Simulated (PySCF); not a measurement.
# The cost of calculations on C2H9F3Si4

C2H9F3Si4 (SMILES C[Si]1(C)[SiH](F)[SiH2][Si]1(F)F) has 18 atoms, and is taken here as neutral and with spin multiplicity 1. An NMR calculation at the B3LYP/6-31G* level (160 basis functions) needed 32 s in PySCF, on 1 thread of an Arm Neoverse V2. Every run below took under a minute.

Neighbour distances include: Si–Si 2.34 to 2.39 Å, Si–F 1.62 to 1.63 Å, Si–C 1.91 Å, Si–H 1.46 to 1.47 Å. NMR calculation with field gradients, computed with PySCF 2.14.0 (with in-house routines). Settings: 6-31G* (160 functions); density fitting. B3LYP took 32 s on 1 thread of an Arm Neoverse V2. Result: mean C shielding 195.9 ppm, mean H shielding 30.64 ppm, HOMO–LUMO gap 4.61 eV.

Another geometry was used too. Neighbour distances include: Si–Si 2.38 to 2.42 Å, Si–F 1.61 Å, Si–C 1.92 to 1.93 Å, Si–H 1.47 Å. NMR calculation, computed with PySCF 2.14.0 (with in-house routines). Settings: 6-31G* (160 functions); density fitting. PBE took 42 s on 1 thread of an Arm Neoverse V2. Result: mean C shielding 192.9 ppm, mean H shielding 30.12 ppm, HOMO–LUMO gap 3.22 eV.

Each time is the wall time of a single run on a shared host, where other jobs can slow it. The results hold for the settings shown, and need not be converged.
